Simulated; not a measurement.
How long does CCSD(T) take for C5H10Si2?

C5H10Si2 (SMILES C[SiH]1C=CC=C1[SiH3]) has 17 atoms, and is taken here as neutral and with spin multiplicity 1. A run at the CCSD(T)/def2-SVP level (156 basis functions) needed 91 s, on 2 threads of an Intel Xeon at 2.5 GHz (Skylake/Cascade Lake).

Neighbour distances: Si–C 1.86 to 1.89 Å, C–C 1.35 to 1.48 Å, Si–H 1.49 to 1.50 Å, C–H 1.09 to 1.10 Å. Single points, computed with an electronic-structure code. Each run used 2 threads of an Intel Xeon at 2.5 GHz (Skylake/Cascade Lake).

Method   Basis                       Energy (hartree)  Correlation energy (hartree)  Wall time  Notes
MP2      def2-TZVPP (379 functions)  −774.15461        −1.05344                      60 s       15 frozen orbitals
CCSD(T)  def2-SVP (156 functions)    −773.65858        −0.97568                      91 s       15 frozen orbitals

No ratio is drawn from the two times, since the runs differ in settings.

Another geometry was used too. Neighbour distances: Si–C 1.87 to 1.90 Å, C–C 1.34 to 1.45 Å, Si–H 1.47 Å, C–H 1.08 to 1.09 Å. Single point, run with an electronic-structure code. Settings: def2-SVP (156 functions); no search from other starts. r²SCAN-D4 took 6.6 s on 2 threads of an Intel Xeon at 2.5 GHz (Skylake/Cascade Lake). Result: energy −775.00913 hartree, HOMO–LUMO gap 3.49 eV.

The CCSD(T)/def2-SVP run was launched with:
    dft run input.yaml --threads 2 --pin off --max-ram 5220MiB --events-out events.jsonl --progress --plain --runs-dir runs

Each time is the wall time of a single run on a shared host, where other jobs can slow it. The times of the program are those of a development build of December 2026. Unless noted, its times include a search for a lower state from other starts. The results hold for the settings shown, and need not be converged.
